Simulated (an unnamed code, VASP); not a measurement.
What PBE and G₀W₀@PBE cost for N

The system is a crystal of composition N. A run at the G₀W₀@PBE level (4 atoms, 3×3×2 k mesh) took 8.8 min in the unnamed code, on 4 threads of an AMD EPYC (Zen 3).

Cell: 4 atoms, space group P6_3/mmc, edges of 4.167, 4.167 and 7.006 Å, angles of 90°, 90° and 120°, 26.34 Å³ per atom. Single points, run with the unnamed code. Settings: no spin polarisation.

Method      Basis        k mesh  Gap (eV)  Pressure (GPa)  Largest force (eV/Å)  Wall time  Hardware                     Notes
PBE-D3(BJ)  PAW, 420 eV  6×6×4   7.05      −0.7            0.531                 1.8 s      1 thread, Arm Neoverse V1    also forces and stress
r²SCAN      PAW, 500 eV  4×4×2   7.84      −1.9            1.811                 7.1 s      2 threads, Arm Neoverse V1   also forces, stress, bands on a path and fields on a grid
HSE06       PAW, 420 eV  4×4×2   9.47      −2.6            2.551                 94 s       2 threads, Arm Neoverse V1   also forces, stress and bands on a path
PBE0        PAW, 420 eV  4×4×2   10.28     −2.6            2.579                 92 s       2 threads, Arm Neoverse V1   also forces, stress, bands on a path and fields on a grid
G₀W₀@PBE    PAW, 500 eV  3×3×2   13.64     –               –                     8.8 min    4 threads, AMD EPYC (Zen 3)  658 empty bands; screening to 300 eV; contour deformation

No ratio to PBE-D3(BJ) is drawn for the higher levels, since the runs differ in hardware and settings. The 13.64 eV of G₀W₀@PBE is a quasiparticle gap; its starting point has 7.05 eV. The forces show that the atoms are well away from equilibrium.

Another cell: 2 atoms, space group P6_3/mmc, edges of 2.519, 2.519 and 2.446 Å, angles of 90°, 90° and 120°, 6.72 Å³ per atom. Single points with forces and stress, computed with VASP 6.6.1. Settings: plane waves to 520 eV with PAW (N); no spin polarisation.

Method     k mesh  Gap (eV)  Pressure (GPa)  Notes
PBE        8×8×8   none      9.2
r²SCAN     7×7×6   none      7.9
HF-D3(BJ)  6×6×6   none      −17.7           also fields on a grid
HSE06      7×7×6   none      −1.7            also fields on a grid

r²SCAN, HF-D3(BJ) and HSE06 include a first step with PBE.

Starting cell: 4 atoms, space group P6_3/mmc, edges of 4.167, 4.167 and 7.006 Å, angles of 90°, 90° and 120°, 26.34 Å³ per atom. Relaxation of cell and atoms, computed with VASP 6.6.1. Settings: plane waves to 910 eV with PAW (N_h); a 6×6×4 k mesh; no spin polarisation; r²SCAN. Result: relaxed volume 26.22 Å³/atom, gap 7.92 eV.

r²SCAN includes a first relaxation with PBE.

The G₀W₀@PBE run was launched with:
    dft run input.yaml --threads 4 --pin off --max-ram 12288MiB --backend cpu --events-out ev --progress --plain --runs-dir out

Each time is the wall time of a single run on a shared host, where other jobs can slow it. The unnamed code was a development build of December 2026, and later builds may differ in speed. Gaps are read on the k mesh, which can miss the band edges. The 6×6×6 mesh is coarse. The results hold for the settings shown, and need not be converged.
